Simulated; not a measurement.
# Timings for C2Cl2F4: PBE, CCSD(T) and more

C2Cl2F4 has 8 atoms, and is taken here with a charge of +1 and with spin multiplicity 2. A run at the CCSD(T)/def2-TZVPP level (270 basis functions) took 34 s, on one NVIDIA H100 GPU and 2 threads of an AMD EPYC 7R13 (Zen 3).

Neighbour distances: C–Cl 1.76 Å, C–F 1.33 Å, C–C 1.55 Å. Single points, computed with an electronic-structure code. Settings: unrestricted.

| Method | Basis | Energy (hartree) | Correlation energy (hartree) | Wall time | Hardware | Notes |
| --- | --- | --- | --- | --- | --- | --- |
| PBE-D4 | def2-TZVPP (270 functions) | −1394.97321 | – | 58 s | 2 threads, AMD EPYC 7R13 (Zen 3) |  |
| r²SCAN-D4 | def2-TZVPP (270 functions) | −1395.53147 | – | 2.3 min | 2 threads, AMD EPYC 7R13 (Zen 3) |  |
| B3LYP-D4 | def2-TZVPP (270 functions) | −1395.80978 | – | 96 s | 2 threads, AMD EPYC 7R13 (Zen 3) |  |
| PBE0-D4 | def2-TZVPP (270 functions) | −1395.01842 | – | 44 s | 2 threads, AMD EPYC 7R13 (Zen 3) |  |
| ωB97M-V | def2-TZVPP (270 functions) | −1395.61100 | – | 1.9 min | 2 threads, AMD EPYC 7R13 (Zen 3) |  |
| B2PLYP | def2-TZVPP (270 functions) | −1395.23633 | – | 52 s | 2 threads, AMD EPYC 7R13 (Zen 3) | 16 frozen orbitals |
| MP2 | def2-QZVPP (482 functions) | −1394.11416 | −1.79816 | 21 s | 1 × NVIDIA H100 + 2 threads, AMD EPYC 7R13 (Zen 3) | 16 frozen orbitals |
| CCSD(T) | def2-TZVPP (270 functions) | −1394.02241 | −1.75251 | 34 s | 1 × NVIDIA H100 + 2 threads, AMD EPYC 7R13 (Zen 3) | 16 frozen orbitals |

No ratio to PBE-D4/def2-TZVPP is drawn for the higher levels, because of different hardware or settings or searches for a lower state.

The CCSD(T)/def2-TZVPP run was launched with `dft run in.yaml --threads 2 --pin off --events-out ev --progress --plain --max-ram 22528MiB --backend cuda --devices 0, --max-vram 18GiB`.

Each time is the wall time of a single run on a host shared with other jobs, which makes it rough. Other jobs may have used the GPU too. The times of the program are those of a development build of December 2026. Unless noted, its times include a search for a lower state from other starts. The results hold for the settings shown, and need not be converged.
